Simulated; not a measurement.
# CHClMgTe: results and run times by method

CHClMgTe has 5 atoms, and is taken here as neutral and with spin multiplicity 1. A run at the r²SCAN-D4/def2-SVP level (81 basis functions) needed 1.5 s, on 2 threads of an Intel Xeon at 2.7 GHz. Every run below took under ten seconds.

Neighbour distances include: Mg–Te 2.66 Å, C–Te 2.02 Å, Mg–Cl 2.38 Å, C–Cl 1.76 Å. Single points, computed with an electronic-structure code. Hardware for each run: 2 threads of an Intel Xeon at 2.7 GHz.

| Method | Basis | Energy (hartree) | Wall time | Notes |
| --- | --- | --- | --- | --- |
| r²SCAN-D4 | def2-SVP (81 functions) | −966.69654 | 1.5 s | no search from other starts; core potential |
| HF | STO-3G (51 functions) | −7236.74441 | 0.81 s |  |

No ratio is drawn from the two times, since the runs differ in settings.

The r²SCAN-D4/def2-SVP run was launched with `dft run input.yaml --threads 2 --pin off --max-ram 4350MiB --events-out events.jsonl --progress --plain --runs-dir runs`.

Times are wall-clock times, each measured once on a shared host, where other jobs can slow it. The program was a development build of December 2026, and later builds may differ in speed. Unless noted, its times include a search for a lower state from other starts. The results hold for the settings shown, and need not be converged.
